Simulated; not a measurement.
# The cost of calculations on C5H5ClO3

C5H5ClO3 (SMILES O=COC(=O)C=CCCl) has 14 atoms, and is taken here as neutral and with spin multiplicity 1. A run at the CCSD(T)/def2-SVP level (155 basis functions) needed 73 s, on 4 threads of an Arm Neoverse V1. Every run below took under five minutes.

Neighbour distances: C–Cl 1.81 Å, C–O 1.19 to 1.40 Å, C–C 1.34 to 1.48 Å, C–H 1.09 to 1.11 Å. Single points, run with an electronic-structure code. Each run used 4 threads of an Arm Neoverse V1.

| Method | Basis | Energy (hartree) | Correlation energy (hartree) | Wall time | Notes |
| --- | --- | --- | --- | --- | --- |
| MP2 | def2-TZVPP (360 functions) | −878.17334 | −1.66414 | 15 s | 13 frozen orbitals |
| CCSD(T) | def2-SVP (155 functions) | −877.28398 | −1.42261 | 73 s | 13 frozen orbitals |

No cost ratio is given, since the runs differ in settings.

Another geometry was used too. Neighbour distances: C–Cl 1.80 Å, C–O 1.18 to 1.39 Å, C–C 1.33 to 1.48 Å, C–H 1.08 to 1.11 Å. Single point, run with an electronic-structure code. Settings: def2-SVP (155 functions); no search from other starts. r²SCAN-D4 took 2.4 s on 4 threads of an Arm Neoverse V1. Result: energy −878.68921 hartree.

The CCSD(T)/def2-SVP run was launched with `dft run input.yaml --threads 4 --pin off --max-ram 7830MiB --events-out events.jsonl --progress --plain --runs-dir runs`.

Each time is the wall time of a single run on a host shared with other jobs, which makes it rough. The times of the program are those of a development build of December 2026. Unless noted, its times include a search for a lower state from other starts. Results belong to these settings; their convergence is not shown here.
